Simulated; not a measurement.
# The cost of calculations on Cu2ZnSiTe4

The system is a crystal of composition Cu2ZnSiTe4. A run at the HSE06 level (8 atoms, 4×4×4 k mesh) finished in 3.0 min, on 4 threads of an Intel Xeon 6975P-C (Granite Rapids). Every run below took under five minutes.

Cell: 8 atoms, space group I-42m, edges of 7.299 Å, angles of 131.6°, 131.6° and 70.8°, 26.59 Å³ per atom. Single points with forces, stress and bands on a path, run with an electronic-structure code. Settings: no spin polarisation. Each one ran with 4 threads of an Intel Xeon 6975P-C (Granite Rapids).

| Method | Basis | k mesh | Gap (eV) | Pressure (GPa) | Largest force (eV/Å) | Wall time |
| --- | --- | --- | --- | --- | --- | --- |
| PBE | PAW, 420 eV | 6×6×6 | 0.25 | 1.6 | 0.068 | 13 s |
| r²SCAN | PAW, 500 eV | 6×6×6 | 0.50 | 0.0 | 0.004 | 13 s |
| HSE06 | PAW, 420 eV | 4×4×4 | 1.02 | 0.5 | 0.272 | 3.0 min |
| PBE0 | PAW, 420 eV | 4×4×4 | 1.65 | 0.3 | 0.289 | 3.2 min |

No ratio to PBE is drawn for r²SCAN, HSE06 or PBE0, since the runs differ in settings.

Starting cell: 8 atoms, space group I-42m, edges of 7.360 Å, angles of 131.5°, 131.5° and 71°, 27.36 Å³ per atom. Relaxation of cell and atoms, computed with an electronic-structure code. Settings: plane waves to 500 eV with PAW; a 6×6×6 k mesh; no spin polarisation. r²SCAN took 49 s on 4 threads of an Intel Xeon 6975P-C (Granite Rapids). Result: relaxed volume 26.59 Å³/atom, gap 0.50 eV.

The HSE06 run was launched with `dft run input.yaml --threads 4 --pin off --max-ram 5529MiB --backend cpu --events-out ev --progress --plain --runs-dir out`.

Each time is the wall time of a single run on a host shared with other jobs, which makes it rough. The times of the program are those of a development build of December 2026. Gaps are read on the k mesh, which can miss the band edges. Results belong to these settings; their convergence is not shown here.
